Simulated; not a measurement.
CH4AlGeIn: results and run times by method

CH4AlGeIn has 8 atoms, and is taken here as neutral and with spin multiplicity 1. A run at the r²SCAN-D4/def2-SVP level (110 basis functions) finished in 2.7 s, on 2 threads of an Arm Neoverse V1. Every run below took under ten seconds.

Neighbour distances include: In–Al 3.15 Å, In–C 2.36 Å, Ge–C 1.78 Å, Al–C 1.91 Å. No bond of normal length joins CH2AlGeIn, H and H, which come within 0.85 Å. Single points, run with an electronic-structure code. Hardware for each run: 2 threads of an Arm Neoverse V1.

Method     Basis                     Energy (hartree)  Wall time  Notes
r²SCAN-D4  def2-SVP (110 functions)  −2549.64475       2.7 s      no search from other starts; core potential
HF         STO-3G (63 functions)     −8013.16371       0.81 s

No ratio is drawn from the two times, since the runs differ in settings.

The r²SCAN-D4/def2-SVP run was launched with:
    dft run input.yaml --threads 2 --pin off --max-ram 4350MiB --events-out events.jsonl --progress --plain --runs-dir runs

Each time is the wall time of a single run on a host shared with other jobs, which makes it rough. The times of the program are those of a development build of December 2026. Unless noted, its times include a search for a lower state from other starts. Results belong to these settings; their convergence is not shown here.
